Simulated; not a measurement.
# C2H5AlClF: results and run times by method

C2H5AlClF has 10 atoms, and is taken here as neutral and with spin multiplicity 1. A run at the CCSD(T)/def2-TZVPP level (247 basis functions) finished in 2.3 min, on 4 threads of an Arm Neoverse V1. Every run below took under five minutes.

Neighbour distances include: Al–Cl 2.33 Å, C–Cl 2.09 Å, Al–C 2.00 Å, C–F 1.33 Å. Single points, run with an electronic-structure code. Each one ran with 4 threads of an Arm Neoverse V1.

| Method | Basis | Energy (hartree) | Correlation energy (hartree) | HOMO–LUMO gap (eV) | Dipole (D) | Wall time | Notes |
| --- | --- | --- | --- | --- | --- | --- | --- |
| LDA | def2-TZVPP (247 functions) | −877.85537 | – | 4.01 | – | 1.4 s |  |
| revPBE-D4 | def2-TZVPP (247 functions) | −881.60574 | – | 4.18 | – | 2.2 s |  |
| B97M-V | def2-TZVPP (247 functions) | −881.57301 | – | 4.86 | – | 11 s |  |
| r²SCAN-D4 | def2-TZVPP (247 functions) | −881.63442 | – | 4.69 | 2.43 | 5.5 s | also forces |
| HSE06-D4 | def2-TZVPP (247 functions) | −881.30040 | – | 5.76 | – | 3.6 s |  |
| PBE0-D4 | def2-TZVPP (247 functions) | −881.32335 | – | 6.54 | – | 3.3 s |  |
| ωB97X-V | def2-TZVPP (247 functions) | −881.61265 | – | 11.15 | – | 8.5 s |  |
| B2PLYP | def2-TZVPP (247 functions) | −881.40012 | – | – | – | 6.0 s | 13 frozen orbitals |
| MP2 | def2-QZVPP (461 functions) | −880.54044 | −0.93120 | – | – | 22 s | 13 frozen orbitals |
| RPA@PBE | def2-TZVPP (247 functions) | −880.94185 | −1.42857 | – | – | 5.5 s | 13 frozen orbitals |
| CCSD(T) | def2-TZVPP (247 functions) | −880.52475 | −0.94341 | – | – | 2.3 min | 13 frozen orbitals |

At the same numerical settings on the same kind of machine, B2PLYP/def2-TZVPP took about 4.3 times as long as LDA/def2-TZVPP, RPA@PBE/def2-TZVPP about 3.9 times and CCSD(T)/def2-TZVPP about 100 times. No ratio to LDA/def2-TZVPP is drawn for r²SCAN-D4/def2-TZVPP or MP2/def2-QZVPP, since the runs differ in settings.

The CCSD(T)/def2-TZVPP run was launched with `dft run in.yaml --threads 4 --pin off --events-out ev --progress --plain --max-ram 10444MiB`.

Times are wall-clock times, each measured once on a shared host, where other jobs can slow it. The program was a development build of December 2026, and later builds may differ in speed. Unless noted, its times include a search for a lower state from other starts. Results belong to these settings; their convergence is not shown here.
